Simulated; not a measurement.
# Timings for CH7BSiSn: HF and r²SCAN

CH7BSiSn has 11 atoms, and is taken here as neutral and with spin multiplicity 1. A run at the r²SCAN-D4/def2-SVP level (107 basis functions) took 1.8 s, on 2 threads of an Arm Neoverse V2. Every run below took under ten seconds.

Neighbour distances include: B–Sn 2.35 Å, Si–C 1.92 Å, B–C 1.55 Å, Sn–H 1.80 Å. Single points, computed with an electronic-structure code. Hardware for each run: 2 threads of an Arm Neoverse V2.
- r²SCAN-D4 (def2-SVP, 107 functions; no search from other starts; core potential): 1.8 s; energy −570.76339 hartree
- HF (STO-3G, 53 functions): 0.36 s; energy −6314.69297 hartree

No cost ratio is given, since the runs differ in settings.

The r²SCAN-D4/def2-SVP run was launched with `dft run input.yaml --threads 2 --pin off --max-ram 4350MiB --events-out events.jsonl --progress --plain --runs-dir runs`.

Each time is the wall time of a single run on a shared host, where other jobs can slow it. The times of the program are those of a development build of December 2026. Unless noted, its times include a search for a lower state from other starts. The results hold for the settings shown, and need not be converged.
